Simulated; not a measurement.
# The cost of calculations on NbB6

NbB6 has 7 atoms, and is taken here as neutral and with spin multiplicity 2. A run at the CCSD(T)/def2-SVP level (115 basis functions) took 45 s, on 4 threads of an Arm Neoverse V1, building on an earlier run.

Neighbour distances: Nb–B 2.04 to 3.03 Å, B–B 1.56 to 2.00 Å. Single points, run with an electronic-structure code. Settings: unrestricted; no search from other starts; core potential; started from an earlier run. Hardware for each run: 4 threads of an Arm Neoverse V1.

| Method | Basis | Energy (hartree) | Correlation energy (hartree) | Dipole (D) | Wall time | Notes |
| --- | --- | --- | --- | --- | --- | --- |
| LDA | def2-TZVP (226 functions) | −204.12756 | – | – | 2.5 s |  |
| PBE-D4 | def2-TZVP (226 functions) | −205.67412 | – | 5.87 | 6.0 s | also forces |
| r²SCAN-D4 | def2-TZVP (226 functions) | −205.79817 | – | – | 13 s |  |
| PBE0-D4 | def2-TZVP (226 functions) | −205.63926 | – | – | 9.5 s |  |
| ωB97M-V | def2-TZVP (226 functions) | −205.67124 | – | – | 62 s |  |
| CCSD(T) | def2-SVP (115 functions) | −204.87236 | −0.88223 | – | 45 s | 6 frozen orbitals |

No ratio to PBE-D4/def2-TZVP is drawn for the higher levels, since the runs differ in settings. ⟨S²⟩ of the unrestricted determinant reaches 2.32, against 0.75 for a pure spin state. The T1 diagnostic reaches 0.082, so coupled cluster is less dependable here than usual.

The CCSD(T)/def2-SVP run was launched with `dft run in.yaml --threads 4 --pin off --events-out ev --progress --plain --max-ram 4787MiB`.

Each time is the wall time of a single run on a shared host, where other jobs can slow it. The times of the program are those of a development build of December 2026. The results hold for the settings shown, and need not be converged.
